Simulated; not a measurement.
# C6H3FTi at 2 levels of theory: results, times and hardware

C6H3FTi has 11 atoms, and is taken here as neutral and with spin multiplicity 3, which need not be its ground state. A run at the CCSD(T)/def2-SVP level (144 basis functions) needed 6.7 min, on 2 threads of an Arm Neoverse V2.

Neighbour distances: Ti–F 1.76 Å, Ti–C 2.06 to 2.49 Å, C–C 1.23 to 1.35 Å, C–H 1.08 to 1.09 Å. Single points, run with an electronic-structure code. Settings: unrestricted. Each one ran with 2 threads of an Arm Neoverse V2.

| Method | Basis | Energy (hartree) | Correlation energy (hartree) | Wall time | Notes |
| --- | --- | --- | --- | --- | --- |
| MP2 | def2-TZVPP (323 functions) | −1178.30006 | −1.46702 | 5.0 min | 12 frozen orbitals |
| CCSD(T) | def2-SVP (144 functions) | −1177.59058 | −1.26342 | 6.7 min | 12 frozen orbitals |

No cost ratio is given, since the runs differ in settings. ⟨S²⟩ of the unrestricted determinant reaches 2.57, against 2.00 for a pure spin state.

The CCSD(T)/def2-SVP run was launched with `dft run input.yaml --threads 2 --pin off --max-ram 6090MiB --events-out events.jsonl --progress --plain --runs-dir runs`.

Each time is the wall time of a single run on a shared host, where other jobs can slow it. The times of the program are those of a development build of December 2026. Unless noted, its times include a search for a lower state from other starts. The results hold for the settings shown, and need not be converged.
